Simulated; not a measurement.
# How long does CCSD(T) take for CH3B2Cl?

CH3B2Cl has 7 atoms, and is taken here as neutral and with spin multiplicity 1. A run at the CCSD(T)/def2-TZVPP level (177 basis functions) finished in 25 s, on 2 threads of an Arm Neoverse V2. Every run below took under a minute.

Neighbour distances include: C–Cl 1.73 Å, B–C 1.44 to 1.61 Å, B–B 1.56 Å, C–H 1.16 Å. Single points, run with an electronic-structure code. Settings: def2-TZVPP (177 functions). Each one ran with 2 threads of an Arm Neoverse V2.

| Method | Energy (hartree) | Correlation energy (hartree) | HOMO–LUMO gap (eV) | Wall time | Notes |
| --- | --- | --- | --- | --- | --- |
| PBE-D4 | −549.44221 | – | – | 1.4 s |  |
| r²SCAN-D4 | −549.67217 | – | – | 3.1 s |  |
| B3LYP-D4 | −549.79033 | – | – | 2.2 s |  |
| PBE0-D4 | −549.49138 | – | 6.95 | 2.1 s |  |
| ωB97M-V | −549.68888 | – | – | 6.5 s |  |
| CCSD(T) | −549.03619 | −0.62519 | – | 25 s | 8 frozen orbitals |

On like hardware and at like settings, r²SCAN-D4 took about 2.1 times as long as PBE-D4, ωB97M-V about 4.5 times and CCSD(T) about 17 times.

The CCSD(T) run was launched with `dft run in.yaml --threads 2 --pin off --events-out ev --progress --plain --max-ram 4352MiB`.

Times are wall-clock times, each measured once on a shared host, where other jobs can slow it. The program was a development build of December 2026, and later builds may differ in speed. Unless noted, its times include a search for a lower state from other starts. The results hold for the settings shown, and need not be converged.
